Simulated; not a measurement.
# C2H7LiN2: results and run times by method

C2H7LiN2 has 12 atoms, and is taken here as neutral and with spin multiplicity 1. A run at the r²SCAN-D4/def2-SVP level (100 basis functions) finished in 6.3 s, on 2 threads of an AMD EPYC (Zen 3). Every run below took under ten seconds.

Neighbour distances include: C–N 1.44 to 1.46 Å, C–C 1.53 Å, Li–N 1.72 to 2.09 Å, Li–C 2.52 to 2.53 Å. Single points, computed with an electronic-structure code. Hardware for each run: 2 threads of an AMD EPYC (Zen 3).

| Method | Basis | Energy (hartree) | Wall time | Notes |
| --- | --- | --- | --- | --- |
| r²SCAN-D4 | def2-SVP (100 functions) | −197.19320 | 6.3 s | no search from other starts |
| HF | STO-3G (32 functions) | −193.72674 | 0.91 s |  |

No ratio is drawn from the two times, since the runs differ in settings.

The r²SCAN-D4/def2-SVP run was launched with `dft run input.yaml --threads 2 --pin off --max-ram 4350MiB --events-out events.jsonl --progress --plain --runs-dir runs`.

Each time is the wall time of a single run on a host shared with other jobs, which makes it rough. The times of the program are those of a development build of December 2026. Unless noted, its times include a search for a lower state from other starts. Results belong to these settings; their convergence is not shown here.
